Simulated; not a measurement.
# Timings for GaBSiH2: PBE, PBE0 and more

GaBSiH2 (SMILES B#[Si][GaH2]) has 5 atoms, and is taken here as neutral and with spin multiplicity 1. A run at the PBE0-D4/def2-TZVPP level (149 basis functions) needed 4.5 s, on 4 threads of an Arm Neoverse N1. Every run below took under a minute.

Neighbour distances: Ga–Si 2.43 Å, B–Si 1.93 Å, Ga–H 1.60 to 1.68 Å. The geometry need not be a minimum. Single points with forces, computed with an electronic-structure code. Settings: def2-TZVPP (149 functions). Hardware for each run: 4 threads of an Arm Neoverse N1.
- PBE-D4: 3.5 s; energy −2239.70352 hartree, dipole 1.06 D
- r²SCAN-D4: 7.0 s; energy −2240.11594 hartree, dipole 1.06 D
- PBE0-D4: 4.5 s; energy −2239.75886 hartree, HOMO–LUMO gap 1.62 eV, dipole 1.16 D
- r²SCANh-D4: 7.5 s; energy −2240.09822 hartree, dipole 1.09 D
- ωB97M-V: 21 s; energy −2240.02362 hartree, dipole 1.31 D

With matching settings and hardware, r²SCAN-D4 took about 2.0 times as long as PBE-D4, and ωB97M-V about 5.8 times.

The PBE0-D4 run was launched with `dft run in.yaml --threads 4 --pin off --events-out ev --progress --plain --max-ram 5222MiB`.

Times are wall-clock times, each measured once on a shared host, where other jobs can slow it. The program was a development build of December 2026, and later builds may differ in speed. Unless noted, its times include a search for a lower state from other starts. Results belong to these settings; their convergence is not shown here.
